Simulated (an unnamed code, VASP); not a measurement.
# The cost of calculations on RuSe

The system is a crystal of composition RuSe. A run at the HSE06 level (4 atoms, 4×4×2 k mesh) finished in 19 min in VASP, with 1 MPI rank on an Intel Xeon Platinum 8488C (Sapphire Rapids).

Starting cell: 4 atoms, space group P6_3/mmc, edges of 3.656, 3.656 and 5.539 Å, angles of 90°, 90° and 60°, 16.03 Å³ per atom. Relaxation of cell and atoms, run with the unnamed code. Further output: DOS, Bader charges, populations and fields on a grid. Settings: plane waves to 500 eV with PAW; an 11×11×6 k mesh; no spin polarisation; started from an earlier run; r²SCAN. Result: relaxed volume 16.48 Å³/atom, no gap.

Another cell: 4 atoms, space group P6_3/mmc, edges of 3.603, 3.603 and 5.521 Å, angles of 90°, 90° and 120°, 15.51 Å³ per atom. Single point with forces, stress and fields on a grid, computed with VASP 6.6.1. Settings: plane waves to 400 eV with PAW (Ru_pv, Se); a 4×4×2 k mesh; no spin polarisation. HSE06 took 19 min with 1 MPI rank on an Intel Xeon Platinum 8488C (Sapphire Rapids). Result: no gap, pressure 6.3 GPa.

The time of HSE06 includes a first step with PBE, which took 9.0 s.

Each step of the HSE06 run was launched with `mpirun -np 1 vasp_std > vasp.out`.

Each time is the wall time of a single run on a shared host, where other jobs can slow it. The 4×4×2 mesh is coarse, and a denser one would cost more. The results hold for the settings shown, and need not be converged.
